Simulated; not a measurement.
# CHClF2Si: results and run times by method

CHClF2Si (SMILES F[SiH-](F)=[C+]Cl) has 6 atoms, and is taken here as neutral and with spin multiplicity 1. A run at the r²SCAN-D4/def2-SVP level (83 basis functions) needed 2.0 s, on 1 thread of an Arm Neoverse V2. Every run below took under ten seconds.

Neighbour distances: C–Cl 1.63 Å, Si–F 1.60 Å, Si–C 1.88 Å, Si–H 1.44 Å. Single points, run with an electronic-structure code. Each run used 1 thread of an Arm Neoverse V2.
- r²SCAN-D4 (def2-SVP, 83 functions; no search from other starts): 2.0 s; energy −987.47323 hartree
- HF (STO-3G, 34 functions): 0.16 s; energy −974.11213 hartree

No cost ratio is given, since the runs differ in settings.

The r²SCAN-D4/def2-SVP run was launched with `dft run input.yaml --threads 1 --pin off --max-ram 2610MiB --events-out events.jsonl --progress --plain --runs-dir runs`.

Times are wall-clock times, each measured once on a shared host, where other jobs can slow it. The times of the program are those of a development build of December 2026. Unless noted, its times include a search for a lower state from other starts. The results hold for the settings shown, and need not be converged.
